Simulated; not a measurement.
# What PBE and HSE06 cost for BrF3

The system is a crystal of composition BrF3. A run at the HSE06 level (8 atoms, 4×4×2 k mesh) took 50 s, on 4 threads of an Intel Xeon Platinum 8375C (Ice Lake). Every run below took under five minutes.

Cell: 8 atoms, space group Cmc2_1, edges of 4.477, 4.477 and 6.314 Å, angles of 90°, 90° and 109.5°, 14.91 Å³ per atom. Single points with forces, stress and bands on a path, run with an electronic-structure code. Settings: no spin polarisation. Each run used 4 threads of an Intel Xeon Platinum 8375C (Ice Lake).
- PBE (plane waves to 420 eV with PAW; 6×6×4 mesh; also fields on a grid): 7.6 s; gap 2.34 eV, pressure 4.9 GPa, largest force 0.508 eV/Å
- r²SCAN (plane waves to 500 eV with PAW; 6×6×4 mesh; also fields on a grid): 8.6 s; gap 2.77 eV, pressure 0.9 GPa, largest force 0.034 eV/Å
- HSE06 (plane waves to 420 eV with PAW; 4×4×2 mesh): 50 s; gap 4.07 eV, pressure −0.2 GPa, largest force 0.695 eV/Å
- PBE0 (plane waves to 420 eV with PAW; 4×4×2 mesh): 53 s; gap 4.84 eV, pressure −0.3 GPa, largest force 0.701 eV/Å

No ratio to PBE is drawn for r²SCAN, HSE06 or PBE0, since the runs differ in settings.

Starting cell: 8 atoms, space group Cmc2_1, edges of 4.623, 4.623 and 6.336 Å, angles of 90°, 90° and 108.4°, 16.06 Å³ per atom. Relaxation of cell and atoms, run with an electronic-structure code. Settings: plane waves to 500 eV with PAW; a 6×6×4 k mesh; no spin polarisation. r²SCAN took 80 s on 1 thread of a virtual AMD Turin (Zen 5). Result: relaxed volume 16.02 Å³/atom, gap 2.82 eV.

The HSE06 run was launched with `dft run input.yaml --threads 4 --pin off --max-ram 5529MiB --backend cpu --events-out ev --progress --plain --runs-dir out`.

Times are wall-clock times, each measured once on a shared host, where other jobs can slow it. The times of the program are those of a development build of December 2026. Gaps are read on the k mesh, which can miss the band edges. Results belong to these settings; their convergence is not shown here.
